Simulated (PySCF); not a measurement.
# Timings for C4H12O4Tm: BP86 and CAM-B3LYP

C4H12O4Tm has 21 atoms, and is taken here with a charge of −1 and with spin multiplicity 1. A run at the CAM-B3LYP level (205 basis functions) needed 59 s in PySCF, on 4 threads of an Intel Xeon at 2.5 GHz (Skylake/Cascade Lake), building on an earlier run. Every run below took under a minute.

Neighbour distances: Tm–O 2.08 Å, C–O 1.35 Å, C–H 1.12 Å. Single points with forces, run with PySCF 2.14.0. Settings: Tm lcecp-1-SVP with ECP58, O def2-SVP, C def2-SVP, H def2-SVP (205 functions); density fitting; 12 f electrons in the core, outside the multiplicity; started from an earlier run. Hardware for each run: 4 threads of an Intel Xeon at 2.5 GHz (Skylake/Cascade Lake).

| Method | Energy (hartree) | HOMO–LUMO gap (eV) | Wall time |
| --- | --- | --- | --- |
| BP86 | −499.33643 | 4.74 | 50 s |
| CAM-B3LYP | −499.06237 | 8.65 | 59 s |

No cost ratio is given, because of a start from an earlier run.

The CAM-B3LYP run was launched with `OMP_NUM_THREADS=4 python run.py`.

Each time is the wall time of a single run on a host shared with other jobs, which makes it rough. The results hold for the settings shown, and need not be converged.
